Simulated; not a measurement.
# C4H9FOSe at 3 levels of theory: results, times and hardware

C4H9FOSe (SMILES COC(F)CC[SeH]) has 16 atoms, and is taken here as neutral and with spin multiplicity 1. A run at the CCSD(T)/def2-SVP level (161 basis functions) needed 77 s, on 4 threads of an Arm Neoverse V1. Every run below took under five minutes.

Neighbour distances include: C–Se 1.98 Å, C–F 1.39 Å, C–O 1.38 to 1.41 Å, C–C 1.52 Å. Single points, computed with an electronic-structure code. Hardware for each run: 4 threads of an Arm Neoverse V1.

| Method | Basis | Energy (hartree) | Correlation energy (hartree) | Wall time | Notes |
| --- | --- | --- | --- | --- | --- |
| MP2 | def2-TZVPP (360 functions) | −2732.43294 | −1.45115 | 13 s | 15 frozen orbitals |
| CCSD(T) | def2-SVP (161 functions) | −2731.56072 | −1.26429 | 77 s | 15 frozen orbitals |

No ratio is drawn from the two times, since the runs differ in settings.

Another geometry was used too. Neighbour distances include: C–Se 1.97 Å, C–F 1.39 Å, C–O 1.37 to 1.42 Å, C–C 1.52 Å. Single point, run with an electronic-structure code. Settings: def2-SVP (161 functions); no search from other starts. r²SCAN-D4 took 2.2 s on 4 threads of an Arm Neoverse V1. Result: energy −2733.72175 hartree.

The CCSD(T)/def2-SVP run was launched with `dft run input.yaml --threads 4 --pin off --max-ram 7830MiB --events-out events.jsonl --progress --plain --runs-dir runs`.

Times are wall-clock times, each measured once on a host shared with other jobs, which makes it rough. The times of the program are those of a development build of December 2026. Unless noted, its times include a search for a lower state from other starts. Results belong to these settings; their convergence is not shown here.
